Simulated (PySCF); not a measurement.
What HF and CCSD(T) cost for BNH2

BNH2 has 4 atoms, and is taken here with a charge of −1 and with spin multiplicity 4, which need not be its ground state. A run at the CCSD(T)/jun-cc-pV(T+d)Z level (106 basis functions) finished in 1.9 min in PySCF, on 1 thread of an Arm Neoverse V1.

Neighbour distances: B–N 1.45 Å, B–H 1.21 Å. Single points, computed with PySCF 2.14.0 (with in-house routines). Settings: unrestricted. Each run used 1 thread of an Arm Neoverse V1.

Method        Basis                            Energy (hartree)  Correlation energy (hartree)  Wall time  Notes
HF            jun-cc-pV(T+d)Z (106 functions)  −80.21650         –                             0.51 s     density fitting
ωB97X-D3(BJ)  ma-def2-TZVP (82 functions)      −80.70873         –                             1.9 s      density fitting
MP2           jun-cc-pV(T+d)Z (106 functions)  −80.45092         −0.23442                      3.1 s      2 frozen orbitals
CCSD(T)       jun-cc-pV(T+d)Z (106 functions)  −80.49620         −0.27970                      1.9 min    2 frozen orbitals

On like hardware and at like settings, CCSD(T)/jun-cc-pV(T+d)Z took about 36 times as long as MP2/jun-cc-pV(T+d)Z. The highest filled level lies above zero in at least one run, where the extra charge is then held only by the finite basis. MP2/jun-cc-pV(T+d)Z gives 84 % of the correlation energy of CCSD(T)/jun-cc-pV(T+d)Z. The T1 diagnostic reaches 0.095, so coupled cluster is less dependable here than usual.

Times are wall-clock times, each measured once on a shared host, where other jobs can slow it. Results belong to these settings; their convergence is not shown here.
